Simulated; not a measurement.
# Ni2Al3: results and run times by method

The system is a crystal of composition Ni2Al3. A relaxation of cell and atoms at the r²SCAN level (5 atoms, 12×12×8 k mesh) took 2.6 min, on 1 thread of an Arm Neoverse V1. Every run below took under five minutes.

Starting cell: 5 atoms, space group P-3m1, edges of 3.994, 3.994 and 4.881 Å, angles of 90°, 90° and 120°, 13.49 Å³ per atom. Relaxations of cell and atoms, computed with an electronic-structure code. Settings: a 12×12×8 k mesh; no spin polarisation. Each one ran with 1 thread of an Arm Neoverse V1.

| Method | Basis | Relaxed volume (Å³/atom) | Gap (eV) | Wall time |
| --- | --- | --- | --- | --- |
| PBE | PAW, 420 eV | 13.89 | none | 69 s |
| r²SCAN | PAW, 500 eV | 13.52 | none | 2.6 min |

No cost ratio is given, since the runs differ in settings.

The r²SCAN run was launched with `dft run input.yaml --threads 1 --pin off --max-ram 2560MiB --backend cpu --events-out ev --progress --plain --runs-dir out`.

Each time is the wall time of a single run on a shared host, where other jobs can slow it. The program was a development build of December 2026, and later builds may differ in speed. The results hold for the settings shown, and need not be converged.
